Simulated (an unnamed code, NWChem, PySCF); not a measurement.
# C3H6F2O at 12 levels of theory: results, times and hardware

C3H6F2O (SMILES CC(F)OCF) has 12 atoms, and is taken here as neutral and with spin multiplicity 1. A run at the CCSD(T)/def2-TZVPP level (270 basis functions) finished in 5.7 min in the unnamed code, on 4 threads of an Arm Neoverse V2.

Neighbour distances: C–F 1.38 to 1.39 Å, C–O 1.38 to 1.39 Å, C–C 1.50 Å, C–H 1.09 to 1.10 Å. Single points, run with the unnamed code. Each run used 4 threads of an Arm Neoverse V2.

| Method | Basis | Energy (hartree) | Correlation energy (hartree) | HOMO–LUMO gap (eV) | Dipole (D) | Wall time | Notes |
| --- | --- | --- | --- | --- | --- | --- | --- |
| PBE-D4 | def2-TZVPP (270 functions) | −392.58653 | – | 8.23 | 0.56 | 2.5 s | also forces |
| r²SCAN-D4 | def2-TZVPP (270 functions) | −392.81903 | – | 9.30 | 0.58 | 4.5 s | also forces |
| PBE0-D4 | def2-TZVPP (270 functions) | −392.60069 | – | 10.82 | – | 2.9 s |  |
| ωB97M-V | def2-TZVPP (270 functions) | −392.87762 | – | 14.70 | 0.55 | 11 s | also forces |
| ωB97X-V | def2-TZVPP (270 functions) | −392.88450 | – | 15.23 | – | 7.5 s |  |
| B2PLYP | def2-TZVPP (270 functions) | −392.74387 | – | – | – | 6.0 s | 6 frozen orbitals |
| MP2 | def2-QZVPP (522 functions) | −392.36689 | −1.34347 | – | – | 27 s | 6 frozen orbitals |
| CCSD(T) | def2-TZVPP (270 functions) | −392.32458 | −1.31867 | – | – | 5.7 min | 6 frozen orbitals |

On like hardware and at like settings, r²SCAN-D4/def2-TZVPP took about 1.8 times as long as PBE-D4/def2-TZVPP, and ωB97M-V/def2-TZVPP about 4.4 times. No ratio to PBE-D4/def2-TZVPP is drawn for the other higher levels, since the runs differ in settings.

Neighbour distances: C–F 1.38 to 1.39 Å, C–O 1.38 to 1.39 Å, C–C 1.50 Å, C–H 1.09 to 1.10 Å. Single point, computed with PySCF 2.14.0. Settings: 6-31G* (96 functions); density fitting with cc-pvdz-jkfit; RPA@revTPSS on 1 thread of an Intel Xeon at 2.5 GHz (Skylake/Cascade Lake). Result: energy −392.13617 hartree.

The geometry is the same as just above. Single points, computed with NWChem 7.3.0. Each run used 1 thread of an AMD EPYC 7R43 (Zen 3).

| Method | Basis | Energy (hartree) | Correlation energy (hartree) | HOMO–LUMO gap (eV) | Dipole (D) | Notes |
| --- | --- | --- | --- | --- | --- | --- |
| HF | def2-SVP (114 functions) | −390.53308 | – | 18.66 | 0.47 | also forces |
| PBE0 | def2-SVP (114 functions) | −392.12987 | – | 11.30 | 0.47 | also forces |
| CCSD | pcseg-1 (114 functions) | −391.73424 | −1.00695 | – | – | 6 frozen orbitals |

No ratio to HF/def2-SVP is drawn for PBE0/def2-SVP or CCSD/pcseg-1, since the runs differ in settings.

The CCSD(T)/def2-TZVPP run was launched with `dft run in.yaml --threads 4 --pin off --events-out ev --progress --plain --max-ram 10444MiB`.

Each time is the wall time of a single run on a host shared with other jobs, which makes it rough. The times of the unnamed code are those of a development build of December 2026. Unless noted, its times include a search for a lower state from other starts. Results belong to these settings; their convergence is not shown here.
